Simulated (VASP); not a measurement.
# Timings for DySb: PBE, r²SCAN and more

The system is a crystal of composition DySb. A run at the r²SCAN level (2 atoms, 10×10×10 k mesh) needed 49 min in VASP, with 1 MPI rank on an Intel Xeon.

Cell: 2 atoms, space group F-43m, edges of 4.975 Å, angles of 60°, 43.52 Å³ per atom. Single points with populations, run with VASP 6.6.1. Settings: a 10×10×10 k mesh; spin-polarised. Each run used 1 MPI rank on an Intel Xeon.
- LDA (plane waves to 600 eV with PAW (Dy, Sb)): 6.3 min; no gap, pressure −2.6 GPa, net moment 4.98 μB
- PBE (plane waves to 600 eV with PAW (Dy, Sb)): 5.8 min; no gap, pressure −0.1 GPa, net moment 4.97 μB
- r²SCAN (plane waves to 800 eV with PAW (Dy, Sb); also fields on a grid): 49 min; no gap, pressure −1.2 GPa, net moment 4.99 μB

No ratio to PBE is drawn for r²SCAN, since the runs differ in settings. The time of r²SCAN includes a first step with PBE, which took 12 min.

Each step of the r²SCAN run was launched with `mpirun -np 1 vasp_std > vasp.out`.

Each time is the wall time of a single run on a host shared with other jobs, which makes it rough. Some runs may not have reached the lowest state. The results hold for the settings shown, and need not be converged.
